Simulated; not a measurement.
# How long does r²SCAN take for Mg2O5?

The system is a crystal of composition Mg2O5. A run at the r²SCAN level (14 atoms, 10×10×2 k mesh) needed 10 min, on 1 thread of an Arm Neoverse V2.

Cell: 14 atoms, space group P4mm, edges of 2.936, 2.936 and 20.906 Å, angles of 90°, 12.88 Å³ per atom. Single points with forces and stress, run with an electronic-structure code. Settings: no spin polarisation. Each run used 1 thread of an Arm Neoverse V2.
- PBE (plane waves to 420 eV with PAW; 8×8×1 mesh): 24 s; no gap, pressure 0.1 GPa, largest force 0.023 eV/Å
- r²SCAN (plane waves to 500 eV with PAW; 10×10×2 mesh; also bands on a path, DOS, populations and fields on a grid): 10 min; no gap, pressure −3.9 GPa, largest force 0.782 eV/Å

No ratio is drawn from the two times, since the runs differ in settings.

The r²SCAN run was launched with `dft run input.yaml --threads 1 --pin off --max-ram 2560MiB --backend cpu --events-out ev --progress --plain --runs-dir out`.

Each time is the wall time of a single run on a host shared with other jobs, which makes it rough. The times of the program are those of a development build of December 2026. Results belong to these settings; their convergence is not shown here.
